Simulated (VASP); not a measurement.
LuCd3: results and run times by method

The system is a crystal of composition LuCd3. A run at the r²SCAN level (4 atoms, 8×8×8 k mesh) took 7.6 min in VASP, with 1 MPI rank on an AMD EPYC (Zen 5). Every run below took under ten minutes.

Cell: 4 atoms, space group Pm-3m, edges of 4.545 Å, angles of 90°, 23.48 Å³ per atom. Single points, run with VASP 6.6.1. Settings: an 8×8×8 k mesh; no spin polarisation.

Method  Basis                 Gap (eV)  Pressure (GPa)  Wall time  Hardware                      Notes
LDA     PAW (Cd, Lu), 600 eV  none      −6.2            68 s       1 MPI rank, Intel Xeon        also fields on a grid
PBE     PAW (Cd, Lu), 600 eV  none      0.1             96 s       1 MPI rank, Intel Xeon        also fields on a grid
r²SCAN  PAW (Cd, Lu), 660 eV  none      −1.7            7.6 min    1 MPI rank, AMD EPYC (Zen 5)

No ratio to PBE is drawn for r²SCAN, since the runs differ in hardware and settings. The time of r²SCAN includes a first step with PBE, which took 92 s.

Each step of the r²SCAN run was launched with:
    mpirun -np 1 vasp_std > vasp.out

Each time is the wall time of a single run on a host shared with other jobs, which makes it rough. The results hold for the settings shown, and need not be converged.
